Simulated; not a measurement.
# The cost of calculations on AlBNH

AlBNH has 4 atoms, and is taken here as neutral and with spin multiplicity 1. A run at the CCSDT(Q)/cc-pVDZ level (51 basis functions) finished in 2.8 min, on 1 thread of an AMD EPYC.

Neighbour distances: Al–N 1.78 Å, B–N 1.26 Å, Al–H 1.60 Å. Single points, computed with an electronic-structure code. Settings: cc-pVDZ (51 functions). Each run used 1 thread of an AMD EPYC.

| Method | Energy (hartree) | Correlation energy (hartree) | Dipole (D) | Wall time | Notes |
| --- | --- | --- | --- | --- | --- |
| BLYP | −322.52757 | – | – | 9.0 s | unrestricted |
| PBE | −322.29940 | – | – | 10 s | unrestricted |
| r²SCAN | −322.47273 | – | 0.76 | 22 s | unrestricted; also forces |
| HF | −321.58381 | – | – | 6.5 s | unrestricted |
| B3LYP | −322.56676 | – | – | 14 s | unrestricted |
| CAM-B3LYP | −322.49911 | – | – | 10 s | unrestricted |
| ωB97M-V | −322.49341 | – | 0.76 | 33 s | unrestricted; also forces |
| B2PLYP | −322.34412 | – | – | 11 s | 7 frozen orbitals; unrestricted |
| RPA@PBE | −322.00244 | −0.46471 | – | 12 s | 7 frozen orbitals; unrestricted |
| SC-NEVPT2(8,8) | −321.82752 | – | – | 20 s | frozen core |
| CCSD(T) | −321.87041 | −0.28660 | – | 35 s | 7 frozen orbitals; unrestricted; also forces |
| CCSDT(Q) | −321.87298 | −0.28917 | – | 2.8 min | 7 frozen orbitals; unrestricted |

No ratio to PBE is drawn for the higher levels, because of different settings or searches for a lower state. ⟨S²⟩ of the unrestricted determinant reaches 1.06, against 0.00 for a pure spin state. CCSDT(Q) lies 2.57 millihartree below CCSD(T). A busy host probably lengthened the run of HF.

The CCSDT(Q) run was launched with `dft run in.yaml --threads 1 --pin off --events-out ev --progress --plain --max-ram 2393MiB`.

Each time is the wall time of a single run on a host shared with other jobs, which makes it rough. The program was a development build of December 2026, and later builds may differ in speed. Unless noted, its times include a search for a lower state from other starts. Results belong to these settings; their convergence is not shown here.
